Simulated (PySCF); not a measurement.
# C3H11AsSi2: results and run times by method

C3H11AsSi2 (SMILES [SiH3][AsH][SiH2]C1CC1) has 17 atoms, and is taken here as neutral and with spin multiplicity 1. An NMR calculation at the PBE0/pcSseg-1 level (195 basis functions) took 23 s in PySCF, on 1 thread of an Intel Xeon 6975P-C (Granite Rapids).

Neighbour distances include: Si–As 2.32 to 2.33 Å, Si–C 1.89 Å, C–C 1.49 to 1.50 Å, As–H 1.51 Å. NMR calculations, run with PySCF 2.14.0 (with in-house routines). Settings: density fitting. Hardware for each run: 1 thread of an Intel Xeon 6975P-C (Granite Rapids).
- PBE (6-311G**, 216 functions): 37 s; mean C shielding 185.0 ppm, mean H shielding 29.57 ppm, HOMO–LUMO gap 5.22 eV
- PBE0 (pcSseg-1, 195 functions): 23 s; mean C shielding 187.0 ppm, mean H shielding 29.47 ppm, HOMO–LUMO gap 7.12 eV
- WP04 (aug-cc-pVDZ, 258 functions; continuum solvent, chloroform; also field gradients): 49 s; mean C shielding 186.0 ppm, mean H shielding 30.13 ppm, HOMO–LUMO gap 6.36 eV

No ratio to PBE/6-311G** is drawn for PBE0/pcSseg-1 or WP04/aug-cc-pVDZ, since the runs differ in settings.

Each time is the wall time of a single run on a host shared with other jobs, which makes it rough. Results belong to these settings; their convergence is not shown here.
